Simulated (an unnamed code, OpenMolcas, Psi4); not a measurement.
# The cost of calculations on CBF2N

CBF2N has 5 atoms, and is taken here with a charge of +1 and with spin multiplicity 2. A run at the CCSD(T)/def2-SVP level (70 basis functions) took 22 s in the unnamed code, on 1 thread of an Arm Neoverse V2.

Neighbour distances: B–F 1.28 Å, C–N 1.22 Å, B–C 1.64 Å. Single points, computed with the unnamed code. Settings: def2-SVP (70 functions); unrestricted. Each one ran with 1 thread of an Arm Neoverse V2.

| Method | Energy (hartree) | Correlation energy (hartree) | Wall time | Notes |
| --- | --- | --- | --- | --- |
| PBE | −316.44469 | – | 8.4 s |  |
| SVWN5 | −314.44709 | – | 5.4 s |  |
| r²SCAN | −316.61923 | – | 23 s |  |
| HF | −315.31000 | – | 3.3 s |  |
| B3LYP | −316.77476 | – | 7.5 s |  |
| PBE0-D4 | −316.43906 | – | 7.8 s |  |
| ωB97M-V | −316.69409 | – | 29 s |  |
| B2PLYP | −316.51687 | – | 9.6 s | 5 frozen orbitals |
| MP2 | −315.96683 | −0.65683 | 3.6 s | 5 frozen orbitals |
| RPA@PBE | −316.28572 | −1.06243 | 14 s | 5 frozen orbitals |
| CCSD(T) | −316.01942 | −0.70941 | 22 s | 5 frozen orbitals |

No ratio to PBE is drawn for the higher levels, because of different settings or searches for a lower state. MP2 gives 93 % of the correlation energy of CCSD(T).

Another geometry was used too. Neighbour distances: B–F 1.31 Å, C–N 1.15 Å, B–C 1.54 Å. Single points, computed with Psi4 1.11. Settings: 6-311+G** (110 functions); unrestricted. Each run used 1 thread of an AMD EPYC 7R43 (Zen 3).

| Method | Energy (hartree) | Correlation energy (hartree) | Notes |
| --- | --- | --- | --- |
| BLYP | −317.07198 | – |  |
| r²SCAN | −316.94618 | – | also forces |
| HF | −315.62433 | – |  |
| ωB97M-V | −316.99988 | – |  |
| DSD-PBEP86 | −316.54441 | – | 5 frozen orbitals; density fitting for correlation |
| MP2 | −316.33474 | −0.71042 | 5 frozen orbitals |
| MP3 | −316.33632 | −0.71200 | 5 frozen orbitals |

⟨S²⟩ of the unrestricted determinant reaches 1.13, against 0.75 for a pure spin state.

The geometry is the same as just above. Single points, computed with OpenMolcas 26.06. Settings: 6-311+G** (110 functions); unrestricted. Hardware for each run: 1 thread of an Intel Xeon Platinum 8259CL (Cascade Lake).

| Method | Energy (hartree) |
| --- | --- |
| PBE | −316.76553 |
| r²SCAN | −316.94618 |
| HF | −315.63104 |
| B3LYP | −317.08338 |

The CCSD(T)/def2-SVP run was launched with `dft run molecule.yaml --threads 1 --pin off --max-ram 3480MiB --events-out events.jsonl --progress --plain --runs-dir runs`.

Each time is the wall time of a single run on a host shared with other jobs, which makes it rough. The unnamed code was a development build of December 2026, and later builds may differ in speed. Unless noted, its times include a search for a lower state from other starts. The results hold for the settings shown, and need not be converged.
